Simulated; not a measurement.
# Timings for C2H6Cl4N2Si2: PBE, CCSD(T) and more

C2H6Cl4N2Si2 has 16 atoms, and is taken here as neutral and with spin multiplicity 1. A run at the CCSD(T)/def2-TZVPP level (460 basis functions) needed 93 s, on one NVIDIA H100 GPU and 2 threads of an AMD EPYC 7R13 (Zen 3), building on an earlier run.

Neighbour distances include: Si–Cl 2.07 Å, Si–Si 2.50 Å, Si–N 1.74 Å, C–N 1.45 Å. Single points, computed with an electronic-structure code. Settings: no search from other starts.

| Method | Basis | Energy (hartree) | Correlation energy (hartree) | HOMO–LUMO gap (eV) | Dipole (D) | Wall time | Hardware | Notes |
| --- | --- | --- | --- | --- | --- | --- | --- | --- |
| PBE-D4 | def2-TZVP (382 functions) | −2608.32659 | – | 4.32 | – | 2.2 s | 1 × NVIDIA H100 + 2 threads, AMD EPYC 7R13 (Zen 3) | started from an earlier run |
| r²SCAN-D4 | def2-TZVP (382 functions) | −2609.32223 | – | 4.95 | – | 2.6 s | 1 × NVIDIA H100 + 2 threads, AMD EPYC 7R13 (Zen 3) | started from an earlier run |
| HF | 6-31G (126 functions) | −2603.88665 | – | 13.40 | – | 2.5 s | 2 threads, AMD EPYC 7R13 (Zen 3) |  |
| B3LYP-D4 | def2-TZVP (382 functions) | −2609.71788 | – | 6.15 | – | 3.7 s | 1 × NVIDIA H100 + 2 threads, AMD EPYC 7R13 (Zen 3) | started from an earlier run |
| HSE06-D4 | def2-TZVP (382 functions) | −2608.49094 | – | 5.85 | 0.07 | 6.0 s | 1 × NVIDIA H100 + 2 threads, AMD EPYC 7R13 (Zen 3) | started from an earlier run; also forces |
| PBE0-D4 | def2-TZVP (382 functions) | −2608.54537 | – | 6.63 | 0.07 | 2.9 s | 1 × NVIDIA H100 + 2 threads, AMD EPYC 7R13 (Zen 3) | started from an earlier run; also forces |
| B2PLYP | def2-TZVP (382 functions) | −2608.66589 | – | – | – | 4.8 s | 1 × NVIDIA H100 + 2 threads, AMD EPYC 7R13 (Zen 3) | 34 frozen orbitals; started from an earlier run |
| MP2 | def2-TZVP (382 functions) | −2606.16242 | −1.69764 | – | – | 2.3 s | 1 × NVIDIA H100 + 2 threads, AMD EPYC 7R13 (Zen 3) | 34 frozen orbitals; started from an earlier run |
| RPA@PBE | def2-TZVP (382 functions) | −2607.09078 | −2.74756 | – | – | 3.7 s | 1 × NVIDIA H100 + 2 threads, AMD EPYC 7R13 (Zen 3) | 34 frozen orbitals; started from an earlier run |
| CCSD(T) | def2-TZVPP (460 functions) | −2606.36765 | −1.90022 | – | – | 93 s | 1 × NVIDIA H100 + 2 threads, AMD EPYC 7R13 (Zen 3) | 34 frozen orbitals; started from an earlier run |

No ratio to PBE-D4/def2-TZVP is drawn for the higher levels, because of different settings or a start from an earlier run.

The CCSD(T)/def2-TZVPP run was launched with `dft run in.yaml --threads 2 --pin off --events-out ev --progress --plain --max-ram 20480MiB --backend cuda --devices 0, --max-vram 18GiB`.

Times are wall-clock times, each measured once on a host shared with other jobs, which makes it rough. Other jobs may have used the GPU too. The times of the program are those of a development build of December 2026. Results belong to these settings; their convergence is not shown here.
